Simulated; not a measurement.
# GeSiH6O2 at 2 levels of theory: results, times and hardware

GeSiH6O2 has 10 atoms, and is taken here with a charge of +1 and with spin multiplicity 2. A run at the B2PLYP/def2-SVP level (108 basis functions) finished in 5.5 s, on 4 threads of an Arm Neoverse V1. Every run below took under ten seconds.

Neighbour distances include: Ge–Si 2.39 Å, Si–O 1.64 Å, Ge–H 1.54 Å, Si–H 1.48 Å. Single point with forces, run with an electronic-structure code. Settings: def2-mTZVPP (141 functions); unrestricted. revPBE-D4 took 3.9 s on 4 threads of an Arm Neoverse V1. Result: energy −2520.09243 hartree.

Another geometry was used too. Neighbour distances include: Ge–Si 2.42 Å, Si–O 1.64 to 1.72 Å, Ge–H 1.48 to 1.53 Å, Si–H 1.50 Å. The geometry need not be a minimum. Single point, run with an electronic-structure code. Settings: def2-SVP (108 functions); unrestricted. B2PLYP (16 frozen orbitals) took 5.5 s on 4 threads of an Arm Neoverse V1. Result: energy −2519.15429 hartree.

The B2PLYP/def2-SVP run was launched with `dft run in.yaml --threads 4 --pin off --events-out ev --progress --plain --max-ram 10444MiB`.

Each time is the wall time of a single run on a host shared with other jobs, which makes it rough. The times of the program are those of a development build of December 2026. Unless noted, its times include a search for a lower state from other starts. The results hold for the settings shown, and need not be converged.
